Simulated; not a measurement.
CH2BrMgSi: results and run times by method

CH2BrMgSi (SMILES Br[Si+]1[CH2][Mg]1) has 6 atoms, and is taken here with a charge of +1 and with spin multiplicity 1. A run at the r²SCAN-D4/def2-SVP level (92 basis functions) finished in 1.6 s, on 2 threads of an Arm Neoverse V2.

Neighbour distances include: Si–Br 2.25 Å, Mg–Si 2.89 Å, Si–C 1.94 Å, Mg–C 2.08 Å. Single points, run with an electronic-structure code. Each run used 2 threads of an Arm Neoverse V2.

Method     Basis                    Energy (hartree)  Wall time  Notes
r²SCAN-D4  def2-SVP (92 functions)  −3102.16606       1.6 s      no search from other starts
HF         STO-3G (43 functions)    −3065.79941       0.16 s

No cost ratio is given, since the runs differ in settings.

The r²SCAN-D4/def2-SVP run was launched with:
    dft run input.yaml --threads 2 --pin off --max-ram 4350MiB --events-out events.jsonl --progress --plain --runs-dir runs

Each time is the wall time of a single run on a shared host, where other jobs can slow it. The times of the program are those of a development build of December 2026. Unless noted, its times include a search for a lower state from other starts. Results belong to these settings; their convergence is not shown here.
